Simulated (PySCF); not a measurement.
# C4H3ClOSi at 5 levels of theory: results, times and hardware

C4H3ClOSi has 10 atoms, and is taken here as neutral and with spin multiplicity 1. An NMR calculation at the B3LYP/pcSseg-1 level (148 basis functions) finished in 15 s in PySCF, on 1 thread of an Arm Neoverse V1. Every run below took under a minute.

Neighbour distances include: C–Cl 1.71 Å, Si–O 1.76 Å, Si–C 1.82 to 2.15 Å, C–O 1.36 Å. NMR calculations, computed with PySCF 2.14.0 (with in-house routines). Settings: pcSseg-1 (148 functions); density fitting. Each one ran with 1 thread of an Arm Neoverse V1.

| Method | Mean C shielding (ppm) | Mean H shielding (ppm) | HOMO–LUMO gap (eV) | Wall time |
| --- | --- | --- | --- | --- |
| LDA | 62.2 | 26.45 | 3.73 | 17 s |
| BLYP | 63.1 | 27.19 | 3.78 | 19 s |
| B3LYP | 64.6 | 27.19 | 5.47 | 15 s |
| BHandHLYP | 67.3 | 27.20 | 7.99 | 14 s |
| mPW1PW91 | 68.8 | 27.04 | 5.93 | 15 s |

On like hardware and at like settings, B3LYP took about as long as LDA.

Times are wall-clock times, each measured once on a host shared with other jobs, which makes it rough. The results hold for the settings shown, and need not be converged.
